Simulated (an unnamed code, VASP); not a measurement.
# How long does HSE06 take for BN?

The system is a periodic cell of composition BN. A run at the HSE06 level (96 atoms, 1×1×1 shifted k mesh) took 15 s in the unnamed code, on one NVIDIA GB300 GPU and 8 threads of an Arm Neoverse V2.

Cell: 96 atoms, space group P6_3mc, edges of 7.623, 8.802 and 8.407 Å, angles of 90°, 5.88 Å³ per atom. Single points with forces, populations and analysis of states, computed with the unnamed code. Settings: a 1×1×1 shifted k mesh; no spin polarisation; symmetry off. Each one ran with one NVIDIA GB300 GPU and 8 threads of an Arm Neoverse V2.

| Method | Basis | Gap (eV) | Largest force (eV/Å) | Wall time | Notes |
| --- | --- | --- | --- | --- | --- |
| PBEsol | PAW, 420 eV | 6.22 | 0.012 | 2.9 s | also stress |
| r²SCAN | PAW, 500 eV | 7.01 | 0.015 | 3.8 s |  |
| HSE06 | PAW, 420 eV | 7.85 | 0.022 | 15 s |  |

No ratio to PBEsol is drawn for r²SCAN or HSE06, since the runs differ in settings. From PBEsol to HSE06 the gap goes from 6.22 to 7.85 eV.

Another cell: 96 atoms, edges of 7.576, 8.832 and 8.412 Å, angles of 90°, 5.86 Å³ per atom. Single points with forces and stress, computed with VASP 6.6.1. Settings: plane waves to 520 eV with PAW (B, N); no spin polarisation.

| Method | k mesh | Gap (eV) | Pressure (GPa) | Largest force (eV/Å) | Hardware | Notes |
| --- | --- | --- | --- | --- | --- | --- |
| PBEsol | 1×1×1 shifted | 8.37 | 0.6 | 0.005 | 1 MPI rank, Intel Xeon Platinum 8488C (Sapphire Rapids) |  |
| r²SCAN | 1×1×1 | 5.55 | 4.0 | 0.274 | 1 MPI rank, Intel Xeon Platinum 8488C (Sapphire Rapids) | also fields on a grid |
| HSE06 | 1×1×1 | 6.41 | −1.5 | 0.288 | 1 × NVIDIA H100 + 1 MPI rank, AMD EPYC 7R13 (Zen 3) | PRECFOCK = Fast |

The HSE06 (unnamed code) run was launched with `dft run in.yaml --threads 8 --pin off --max-ram 118750MiB --runs-dir r --events-out ev --progress --plain --backend cuda --devices 0,`.

Each time is the wall time of a single run on a shared host, where other jobs can slow it. Other jobs may have used the GPU too. The times of the unnamed code are those of a development build of December 2026. Gaps are read on the k mesh, which can miss the band edges. The 1×1×1 mesh is coarse, and a denser one would cost more. Results belong to these settings; their convergence is not shown here.
